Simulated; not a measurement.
# CaSnN2 at 2 levels of theory: results, times and hardware

The system is a crystal of composition CaSnN2. A run at the HSE06 level (4 atoms, 4×4×4 k mesh) finished in 9.2 s, on 4 threads of an Arm Neoverse V2. Every run below took under ten seconds.

Cell: 4 atoms, space group P4/mmm, edges of 3.389, 3.389 and 4.655 Å, angles of 90°, 13.36 Å³ per atom. Single points with forces and stress, computed with an electronic-structure code. Settings: plane waves to 420 eV with PAW; no spin polarisation. Each one ran with 4 threads of an Arm Neoverse V2.

| Method | k mesh | Gap (eV) | Pressure (GPa) | Wall time | Notes |
| --- | --- | --- | --- | --- | --- |
| PBE | 6×6×4 | none | 3.5 | 0.71 s | also fields on a grid |
| HSE06 | 4×4×4 | none | −2.8 | 9.2 s |  |

No cost ratio is given, since the runs differ in settings.

The HSE06 run was launched with `dft run input.yaml --threads 4 --pin off --max-ram 3686MiB --backend cpu --events-out ev --progress --plain --runs-dir out`.

Times are wall-clock times, each measured once on a shared host, where other jobs can slow it. The times of the program are those of a development build of December 2026. The 4×4×4 mesh is coarse, and a denser one would cost more. Results belong to these settings; their convergence is not shown here.
